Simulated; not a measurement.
The cost of calculations on EuGa3Al

The system is a crystal of composition EuGa3Al. A relaxation of cell and atoms at the r²SCAN level (10 atoms, 10×10×4 k mesh) finished in 3.0 min, on 8 threads of an Intel Xeon 6975P-C (Granite Rapids). Every run below took under five minutes.

Starting cell: 10 atoms, space group I-4m2, edges of 4.311, 4.311 and 10.734 Å, angles of 90°, 19.95 Å³ per atom. Relaxation of cell and atoms, computed with an electronic-structure code. Further output: populations. Settings: plane waves to 500 eV with PAW; a 10×10×4 k mesh; spin-polarised. r²SCAN took 3.0 min on 8 threads of an Intel Xeon 6975P-C (Granite Rapids). Result: relaxed volume 20.07 Å³/atom, no gap, net moment 13.98 μB.

Starting cell: 10 atoms, space group P4/nmm, edges of 4.370, 4.370 and 10.800 Å, angles of 90°, 20.62 Å³ per atom. Relaxation of cell and atoms, run with an electronic-structure code. Further output: populations and fields on a grid. Settings: plane waves to 420 eV with PAW; a 10×10×4 k mesh; spin-polarised. PBEsol+U (U = 6 eV on Eu) took 91 s on 8 threads of an Intel Xeon 6975P-C (Granite Rapids). Result: relaxed volume 19.94 Å³/atom, no gap, net moment 14.14 μB.

The r²SCAN run was launched with:
    dft run input.yaml --threads 8 --pin off --max-ram 32768MiB --backend cpu --events-out ev --progress --plain --runs-dir out

Times are wall-clock times, each measured once on a shared host, where other jobs can slow it. The times of the program are those of a development build of December 2026. With spin, its times can include a search for a lower state. Some runs may not have reached the lowest state. The results hold for the settings shown, and need not be converged.
